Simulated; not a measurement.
Ga2AlSbN4 at 2 levels of theory: results, times and hardware

The system is a crystal of composition Ga2AlSbN4. A relaxation of cell and atoms at the r²SCAN level (16 atoms, 6×6×6 k mesh) finished in 22 min, on 2 threads of a virtual AMD Turin (Zen 5).

Starting cell: 16 atoms, space group Pm, edges of 6.179, 6.379 and 6.379 Å, angles of 120°, 90° and 90°, 13.61 Å³ per atom. Relaxation of cell and atoms, computed with an electronic-structure code. Settings: plane waves to 500 eV with PAW; a 6×6×6 k mesh; no spin polarisation. r²SCAN took 22 min on 2 threads of a virtual AMD Turin (Zen 5). Result: relaxed volume 12.78 Å³/atom, gap 0.39 eV.

Starting cell: 16 atoms, space group Pm, edges of 5.931, 6.328 and 6.328 Å, angles of 120°, 90° and 90°, 12.86 Å³ per atom. Relaxation of cell and atoms, run with an electronic-structure code. Settings: plane waves to 420 eV with PAW; a 6×6×6 k mesh; no spin polarisation. LDA took 23 min on 2 threads of an Arm Neoverse V1. Result: relaxed volume 12.39 Å³/atom, gap 0.06 eV.

The r²SCAN run was launched with:
    dft run input.yaml --threads 2 --pin off --max-ram 5120MiB --backend cpu --events-out ev --progress --plain --runs-dir out

Each time is the wall time of a single run on a host shared with other jobs, which makes it rough. The times of the program are those of a development build of December 2026. Gaps are read on the k mesh, which can miss the band edges. The results hold for the settings shown, and need not be converged.
